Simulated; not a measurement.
# What r²SCAN and CCSD(T) cost for C4H6Li

C4H6Li has 11 atoms, and is taken here with a charge of +1 and with spin multiplicity 1. A run at the CCSD(T)/def2-SVP level (95 basis functions) finished in 4.5 s, on 2 threads of an Arm Neoverse V2. Every run below took under ten seconds.

Neighbour distances: C–C 1.22 to 1.46 Å, Li–C 2.21 to 2.22 Å, C–H 1.10 Å. Single points, run with an electronic-structure code. Hardware for each run: 2 threads of an Arm Neoverse V2.

| Method | Basis | Energy (hartree) | Correlation energy (hartree) | Wall time | Notes |
| --- | --- | --- | --- | --- | --- |
| MP2 | def2-TZVPP (227 functions) | −162.93266 | −0.68394 | 3.3 s | 4 frozen orbitals |
| CCSD(T) | def2-SVP (95 functions) | −162.67442 | −0.60298 | 4.5 s | 4 frozen orbitals |

No cost ratio is given, since the runs differ in settings.

Another geometry was used too. Neighbour distances: C–C 1.22 to 1.45 Å, Li–C 2.20 to 2.22 Å, C–H 1.09 Å. Single point, computed with an electronic-structure code. Settings: def2-SVP (95 functions); no search from other starts. r²SCAN-D4 took 1.3 s on 2 threads of an Arm Neoverse V2. Result: energy −163.07946 hartree.

The CCSD(T)/def2-SVP run was launched with `dft run input.yaml --threads 2 --pin off --max-ram 4350MiB --events-out events.jsonl --progress --plain --runs-dir runs`.

Each time is the wall time of a single run on a shared host, where other jobs can slow it. The times of the program are those of a development build of December 2026. Unless noted, its times include a search for a lower state from other starts. The results hold for the settings shown, and need not be converged.
